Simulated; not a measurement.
# How long does CCSD(T) take for CHAlN?

CHAlN has 4 atoms, and is taken here with a charge of +1 and with spin multiplicity 1. A run at the CCSD(T)/def2-QZVPP level (214 basis functions) needed 46 s, on 1 thread of an Arm Neoverse V2. Every run below took under a minute.

Neighbour distances: Al–N 2.01 Å, Al–C 2.16 Å, C–N 1.22 Å, C–H 1.10 Å. Single points, computed with an electronic-structure code. Hardware for each run: 1 thread of an Arm Neoverse V2.

| Method | Basis | Energy (hartree) | Correlation energy (hartree) | Wall time | Notes |
| --- | --- | --- | --- | --- | --- |
| PBE | cc-pVDZ (51 functions) | −335.28210 | – | 5.5 s | unrestricted |
| revPBE | cc-pVDZ (51 functions) | −335.45833 | – | 5.5 s | unrestricted |
| r²SCAN | cc-pVDZ (51 functions) | −335.44392 | – | 11 s | unrestricted |
| HF | cc-pVDZ (51 functions) | −334.49929 | – | 1.6 s | unrestricted |
| B3LYP | cc-pVDZ (51 functions) | −335.54660 | – | 4.0 s | unrestricted |
| PBE0 | cc-pVDZ (51 functions) | −335.29964 | – | 4.1 s | unrestricted |
| ωB97M-V | cc-pVDZ (51 functions) | −335.49124 | – | 11 s | unrestricted |
| B2PLYP | cc-pVDZ (51 functions) | −335.32172 | – | 6.5 s | 7 frozen orbitals; unrestricted |
| MP2 | cc-pVDZ (51 functions) | −334.79214 | −0.29286 | 2.2 s | no frozen orbitals; unrestricted; also forces |
| RPA@PBE | cc-pVDZ (51 functions) | −334.98502 | −0.52199 | 7.5 s | 7 frozen orbitals; unrestricted |
| MRCISD+Q(8,8) | cc-pVDZ (51 functions) | −334.85094 | – | 14 s | frozen core |
| CCSD(T) | cc-pVDZ (51 functions) | −334.85044 | −0.37068 | 0.84 s | 7 frozen orbitals |
| CCSD(T) | def2-QZVPP (214 functions) | −334.97781 | −0.45393 | 46 s | 7 frozen orbitals |
| CCSDT(Q) | cc-pVDZ (51 functions) | −334.85293 | −0.37317 | 11 s | 7 frozen orbitals |

On like hardware and at like settings, CCSDT(Q)/cc-pVDZ took about 0.78 times as long as MRCISD+Q(8,8)/cc-pVDZ. A ratio under one can come from fewer iterations or a quieter host. No ratio to MRCISD+Q(8,8)/cc-pVDZ is drawn for CCSD(T)/cc-pVDZ or CCSD(T)/def2-QZVPP, because of different settings or a very short run. ⟨S²⟩ of the unrestricted determinant reaches 0.91, against 0.00 for a pure spin state. CCSDT(Q)/cc-pVDZ lies 2.49 millihartree below CCSD(T)/cc-pVDZ.

The CCSD(T)/def2-QZVPP run was launched with `dft run in.yaml --threads 1 --pin off --events-out ev --progress --plain --max-ram 2393MiB`.

Each time is the wall time of a single run on a shared host, where other jobs can slow it. The times of the program are those of a development build of December 2026. Unless noted, its times include a search for a lower state from other starts. The results hold for the settings shown, and need not be converged.
